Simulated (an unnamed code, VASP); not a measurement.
# HgF2 at 6 levels of theory: results, times and hardware

The system is a slab of composition HgF2. A run at the HSE06 level (3 atoms, 6×6×1 k mesh) took 34 s in the unnamed code, on one NVIDIA H100 GPU and 2 threads of an AMD EPYC 7R13 (Zen 3).

Cell: 3 atoms, edges of 3.642, 3.642 and 28.027 Å, angles of 90°, 90° and 120°. Single points with forces, stress and bands on a path, run with the unnamed code. Settings: no spin polarisation.

| Method | Basis | k mesh | Gap (eV) | Largest force (eV/Å) | Wall time | Hardware | Notes |
| --- | --- | --- | --- | --- | --- | --- | --- |
| PBE | PAW, 420 eV | 12×12×1 | 1.85 | 0.285 | 5.2 s | 2 threads, AMD EPYC 7R13 (Zen 3) |  |
| r²SCAN | PAW, 500 eV | 12×12×1 | 2.32 | 0.001 | 11 s | 2 threads, AMD EPYC 7R13 (Zen 3) |  |
| HF | PAW, 420 eV | 6×6×1 | 12.88 | 0.040 | 31 s | 1 × NVIDIA H100 + 2 threads, AMD EPYC 7R13 (Zen 3) | also fields on a grid |
| HSE06 | PAW, 420 eV | 6×6×1 | 3.62 | 0.030 | 34 s | 1 × NVIDIA H100 + 2 threads, AMD EPYC 7R13 (Zen 3) |  |
| PBE0 | PAW, 420 eV | 6×6×1 | 4.38 | 0.036 | 31 s | 1 × NVIDIA H100 + 2 threads, AMD EPYC 7R13 (Zen 3) |  |

No ratio to PBE is drawn for r²SCAN, HSE06 or PBE0, since the runs differ in hardware or settings.

Another structure of this composition, at the start: 3 atoms, edges of 3.433, 3.433 and 28.342 Å, angles of 90°, 90° and 120°. Relaxations of the atoms and part of the cell, computed with the unnamed code. Settings: a 12×12×1 k mesh; no spin polarisation. Hardware for each run: one NVIDIA H100 GPU and 2 threads of an AMD EPYC 7R13 (Zen 3).

| Method | Basis | Gap (eV) | Wall time | Notes |
| --- | --- | --- | --- | --- |
| LDA | PAW, 420 eV | 1.25 | 5.5 s | also fields on a grid |
| r²SCAN | PAW, 500 eV | 1.82 | 9.4 s |  |

No cost ratio is given, since the runs differ in settings.

Cell: 3 atoms, edges of 3.642, 3.642 and 28.027 Å, angles of 90°, 90° and 120°. Single points with forces and stress, run with VASP 6.6.1. Settings: no spin polarisation. Each run used 1 MPI rank on an Intel Xeon.

| Method | Basis | k mesh | Gap (eV) | Largest force (eV/Å) |
| --- | --- | --- | --- | --- |
| PBE | PAW (F, Hg), 520 eV | 12×12×1 | 1.82 | 0.349 |
| r²SCAN | PAW (F, Hg), 580 eV | 12×12×1 | 2.27 | 0.090 |
| HSE06 | PAW (F, Hg), 520 eV | 6×6×1 | 3.58 | 0.038 |

The starting cell is the same as just above. Relaxation of the atoms and part of the cell, computed with the unnamed code. Further output: fields on a grid. Settings: plane waves to 420 eV with PAW; a 6×6×1 k mesh; no spin polarisation. HSE06 took 64 s on one NVIDIA H100 GPU and 2 threads of an AMD EPYC 7R13 (Zen 3). Result: gap 3.60 eV.

Each step of the HSE06 (VASP) run was launched with `mpirun -np 1 vasp_std > vasp.out`.

Each time is the wall time of a single run on a shared host, where other jobs can slow it. Other jobs may have used the GPU too. The times of the unnamed code are those of a development build of December 2026. Gaps lie between the cell's highest filled and lowest empty level on the k mesh. Results belong to these settings; their convergence is not shown here.
